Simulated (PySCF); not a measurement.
# Timings for C8H9N: PBE, PBE0 and more

C8H9N (SMILES C=CCc1ccccn1) has 18 atoms, and is taken here as neutral and with spin multiplicity 1. An NMR calculation at the PBE0/pcSseg-1 level (198 basis functions) needed 33 s in PySCF, on 1 thread of an Arm Neoverse V2. Every run below took under a minute.

Neighbour distances: C–N 1.32 to 1.33 Å, C–C 1.32 to 1.50 Å, C–H 1.08 to 1.09 Å. NMR calculations, run with PySCF 2.14.0 (with in-house routines). Settings: density fitting. Hardware for each run: 1 thread of an Arm Neoverse V2.
- LDA (3-21G, 99 functions): 9.4 s; mean C shielding 94.8 ppm, mean H shielding 26.43 ppm, HOMO–LUMO gap 3.83 eV
- PBE (6-31G-J, 144 functions; also field gradients and a triplet excitation): 33 s; mean C shielding 63.7 ppm, mean H shielding 26.72 ppm, HOMO–LUMO gap 3.94 eV
- PBE0 (pcSseg-1, 198 functions; also field gradients and fields on a grid): 33 s; mean C shielding 57.1 ppm, mean H shielding 25.51 ppm, HOMO–LUMO gap 6.48 eV

No ratio to PBE/6-31G-J is drawn for PBE0/pcSseg-1, since the runs differ in settings.

Each time is the wall time of a single run on a host shared with other jobs, which makes it rough. The results hold for the settings shown, and need not be converged.
